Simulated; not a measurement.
Timings for GaPNH: PBE, CCSDT(Q) and more

GaPNH has 4 atoms, and is taken here with a charge of +1 and with spin multiplicity 4, which need not be its ground state. A run at the CCSDT(Q)/cc-pVDZ level (64 basis functions) took 2.0 min, on 1 thread of an Arm Neoverse V1.

Neighbour distances: Ga–N 1.93 Å, P–N 1.68 Å, N–H 1.02 Å. Single points, run with an electronic-structure code. Each one ran with 1 thread of an Arm Neoverse V1.

Method          Basis                   Energy (hartree)  Correlation energy (hartree)  Wall time  Notes
PBE             cc-pVDZ (64 functions)  −2320.65139       –                             11 s       unrestricted
r²SCAN          cc-pVDZ (64 functions)  −2321.09097       –                             24 s       unrestricted
HF              cc-pVDZ (64 functions)  −2318.68494       –                             7.5 s      unrestricted
B3LYP           cc-pVDZ (64 functions)  −2321.22602       –                             5.5 s      unrestricted
PBE0            cc-pVDZ (64 functions)  −2320.71547       –                             5.5 s      unrestricted
ωB97M-V         cc-pVDZ (64 functions)  −2321.01480       –                             22 s       unrestricted
B2PLYP          cc-pVDZ (64 functions)  −2320.56592       –                             11 s       20 frozen orbitals; unrestricted
MP2             cc-pVDZ (64 functions)  −2334.74567       −0.26913                      15 s       20 frozen orbitals; unrestricted; scalar-relativistic
RPA@PBE         cc-pVDZ (64 functions)  −2319.11754       −0.48371                      19 s       20 frozen orbitals; unrestricted
SC-NEVPT2(5,8)  STO-3G (33 functions)   −2292.16211       –                             33 s       frozen core; restricted open-shell
CCSD(T)         cc-pVDZ (64 functions)  −2318.99440       −0.30946                      45 s       20 frozen orbitals; unrestricted
CCSDT(Q)        cc-pVDZ (64 functions)  −2318.99756       −0.31262                      2.0 min    20 frozen orbitals; unrestricted

No ratio to PBE/cc-pVDZ is drawn for the higher levels, because of different settings or searches for a lower state. CCSDT(Q)/cc-pVDZ lies 3.16 millihartree below CCSD(T)/cc-pVDZ. The T1 diagnostic reaches 0.051, so coupled cluster is less dependable here than usual.

The CCSDT(Q)/cc-pVDZ run was launched with:
    dft run in.yaml --threads 1 --pin off --events-out ev --progress --plain --max-ram 2393MiB

Each time is the wall time of a single run on a host shared with other jobs, which makes it rough. The times of the program are those of a development build of December 2026. Unless noted, its times include a search for a lower state from other starts. The results hold for the settings shown, and need not be converged.
